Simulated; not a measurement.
# What PBEsol and r²SCAN cost for Na2PdBr4

The system is a crystal of composition Na2PdBr4. A relaxation of cell and atoms at the r²SCAN+rVV10 level (7 atoms, 4×6×4 k mesh) finished in 2.3 min, on 4 threads of an Arm Neoverse V2. Every run below took under five minutes.

Starting cell: 7 atoms, space group Pmm2, edges of 7.399, 3.802 and 6.833 Å, angles of 90°, 27.46 Å³ per atom. Relaxation of cell and atoms, computed with an electronic-structure code. Settings: plane waves to 500 eV with PAW; a 4×6×4 k mesh; no spin polarisation. r²SCAN+rVV10 took 2.3 min on 4 threads of an Arm Neoverse V2. Result: relaxed volume 27.18 Å³/atom, no gap.

Starting cell: 7 atoms, space group P1, edges of 7.488, 3.817 and 6.765 Å, angles of 91.2°, 89.1° and 90.6°, 27.61 Å³ per atom. Relaxation of cell and atoms, computed with an electronic-structure code. Settings: plane waves to 420 eV with PAW; a 2×4×4 k mesh; no spin polarisation. PBEsol took 89 s on 4 threads of an Arm Neoverse V2. Result: relaxed volume 29.13 Å³/atom, gap 1.15 eV.

The r²SCAN+rVV10 run was launched with `dft run input.yaml --threads 4 --pin off --max-ram 4608MiB --backend cpu --events-out ev --progress --plain --runs-dir out`.

Times are wall-clock times, each measured once on a shared host, where other jobs can slow it. The times of the program are those of a development build of December 2026. Gaps are read on the k mesh, which can miss the band edges. The results hold for the settings shown, and need not be converged.
